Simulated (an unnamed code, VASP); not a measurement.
# PbSb2S4: results and run times by method

The system is a crystal of composition PbSb2S4. A relaxation of cell and atoms at the r²SCAN+rVV10 level (7 atoms, 6×6×6 k mesh) needed 2.2 h in VASP, with 1 MPI rank on an Intel Xeon.

Starting cell: 7 atoms, space group I-42m, edges of 6.045 Å, angles of 111.2°, 111.2° and 106°, 24.23 Å³ per atom. Relaxation of cell and atoms, computed with VASP 6.6.1. Settings: plane waves to 550 eV with PAW (Pb_d, S, Sb); a 6×6×6 k mesh; no spin polarisation. r²SCAN+rVV10 took 2.2 h with 1 MPI rank on an Intel Xeon. Result: relaxed volume 24.93 Å³/atom, no gap.

The time of r²SCAN+rVV10 includes a first relaxation with PBE, which took 24 min.

Starting cell: 7 atoms, space group I-42m, edges of 7.427 Å, angles of 132.9°, 132.9° and 68.8°, 30.82 Å³ per atom. Relaxation of cell and atoms, computed with the unnamed code. Further output: fields on a grid. Settings: plane waves to 420 eV with PAW; a 6×6×6 k mesh; no spin polarisation; PBEsol. Result: relaxed volume 24.23 Å³/atom, no gap.

Each step of the r²SCAN+rVV10 run was launched with `mpirun -np 1 vasp_std > vasp.out`.

Each time is the wall time of a single run on a host shared with other jobs, which makes it rough. The unnamed code was a development build of December 2026. Results belong to these settings; their convergence is not shown here.
